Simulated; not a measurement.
How long does PBE0 take for B9As2H10?

B9As2H10 has 21 atoms, and is taken here with a charge of −1 and with spin multiplicity 3, which need not be its ground state. A run at the PBE0-D4/def2-SVP level (240 basis functions) finished in 46 s, on 4 threads of an Arm Neoverse V1. Every run below took under a minute.

Neighbour distances: As–As 2.47 Å, B–As 2.07 to 2.25 Å, B–B 1.75 to 1.86 Å, B–H 1.21 to 1.36 Å. Single points, computed with an electronic-structure code. Settings: def2-SVP (240 functions); unrestricted; no search from other starts. Each run used 4 threads of an Arm Neoverse V1.

Method     Energy (hartree)  Wall time  Notes
PBE-D4     −4699.82948       19 s       started from an earlier run
r²SCAN-D4  −4700.69387       38 s       started from an earlier run
PBE0-D4    −4700.02445       46 s

No ratio to PBE-D4 is drawn for r²SCAN-D4 or PBE0-D4, because of different settings or a start from an earlier run. The highest filled level lies above zero in at least one run, where the extra charge is then held only by the finite basis.

The PBE0-D4 run was launched with:
    dft run in.yaml --threads 4 --pin off --events-out ev --progress --plain --max-ram 6963MiB

Each time is the wall time of a single run on a shared host, where other jobs can slow it. The program was a development build of December 2026, and later builds may differ in speed. The results hold for the settings shown, and need not be converged.
